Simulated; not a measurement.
# Timings for GeH4F: PBE, CCSD(T) and more

GeH4F (SMILES [F-].[GeH4]) has 6 atoms, and is taken here with a charge of −1 and with spin multiplicity 1. A run at the CCSD(T)/def2-TZVPPD level (162 basis functions) needed 31 s, on 2 threads of an Intel Xeon Platinum 8175M (Skylake).

Neighbour distances: Ge–H 1.56 to 1.66 Å. No bond of normal length joins F and GeH4, which come within 2.96 Å. Single points, run with an electronic-structure code. Settings: def2-TZVPPD (162 functions). Each run used 2 threads of an Intel Xeon Platinum 8175M (Skylake).

| Method | Energy (hartree) | Correlation energy (hartree) | HOMO–LUMO gap (eV) | Wall time | Notes |
| --- | --- | --- | --- | --- | --- |
| PBE-D4 | −2178.87730 | – | – | 1.6 s |  |
| r²SCAN-D4 | −2179.23524 | – | – | 2.6 s |  |
| B3LYP-D4 | −2179.35530 | – | – | 2.5 s |  |
| PBE0-D4 | −2178.92611 | – | 4.90 | 2.2 s |  |
| ωB97M-V | −2179.12952 | – | – | 7.5 s |  |
| CCSD(T) | −2177.74288 | −0.60352 | – | 31 s | 10 frozen orbitals |

With matching settings and hardware, r²SCAN-D4 took about 1.6 times as long as PBE-D4, ωB97M-V about 4.6 times and CCSD(T) about 19 times.

The CCSD(T) run was launched with `dft run in.yaml --threads 2 --pin off --events-out ev --progress --plain --max-ram 5222MiB`.

Each time is the wall time of a single run on a shared host, where other jobs can slow it. The times of the program are those of a development build of December 2026. Unless noted, its times include a search for a lower state from other starts. Results belong to these settings; their convergence is not shown here.
